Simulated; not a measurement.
# GaAlSbNH4: results and run times by method

GaAlSbNH4 has 8 atoms, and is taken here as neutral and with spin multiplicity 1. A run at the r²SCAN-D4/def2-SVP level (110 basis functions) finished in 3.9 s, on 2 threads of an Arm Neoverse V2. Every run below took under ten seconds.

Neighbour distances include: Ga–Sb 3.23 Å, Sb–N 2.02 Å, Ga–Al 2.80 Å, Ga–N 2.17 Å. Single points, run with an electronic-structure code. Hardware for each run: 2 threads of an Arm Neoverse V2.

| Method | Basis | Energy (hartree) | HOMO–LUMO gap (eV) | Wall time | Notes |
| --- | --- | --- | --- | --- | --- |
| r²SCAN-D4 | def2-SVP (110 functions) | −2464.31706 | 0.05 | 3.9 s | no search from other starts; core potential |
| HF | STO-3G (63 functions) | −8447.21728 | – | 5.4 s |  |

No cost ratio is given, since the runs differ in settings.

The r²SCAN-D4/def2-SVP run was launched with `dft run input.yaml --threads 2 --pin off --max-ram 4350MiB --events-out events.jsonl --progress --plain --runs-dir runs`.

Each time is the wall time of a single run on a shared host, where other jobs can slow it. The program was a development build of December 2026, and later builds may differ in speed. Unless noted, its times include a search for a lower state from other starts. Results belong to these settings; their convergence is not shown here.
